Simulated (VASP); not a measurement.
# What PBEsol and r²SCAN cost for RbK2ScCl6

The system is a crystal of composition RbK2ScCl6. A run at the r²SCAN level (10 atoms, 4×4×4 k mesh) needed 11 min in VASP, with 1 MPI rank on an AMD EPYC (Zen 5).

Cell: 10 atoms, space group Fm-3m, edges of 7.893 Å, angles of 60°, 34.77 Å³ per atom. Single points with forces, stress and fields on a grid, computed with VASP 6.6.1. Settings: a 4×4×4 k mesh; no spin polarisation.
- PBEsol (plane waves to 500 eV with PAW (Cl, K_sv, Rb_sv, Sc_sv)): 3.6 min with 1 MPI rank on an Intel Xeon; gap 4.04 eV, pressure −1.1 GPa, largest force 0.131 eV/Å
- r²SCAN (plane waves to 550 eV with PAW (Cl, K_sv, Rb_sv, Sc_sv)): 11 min with 1 MPI rank on an AMD EPYC (Zen 5); gap 4.59 eV, pressure −0.6 GPa, largest force 0.018 eV/Å

No cost ratio is given, since the runs differ in hardware and settings. The time of r²SCAN includes a first step with PBE, which took 3.0 min.

Each step of the r²SCAN run was launched with `mpirun -np 1 vasp_std > vasp.out`.

Each time is the wall time of a single run on a shared host, where other jobs can slow it. Gaps are read on the k mesh, which can miss the band edges. Results belong to these settings; their convergence is not shown here.
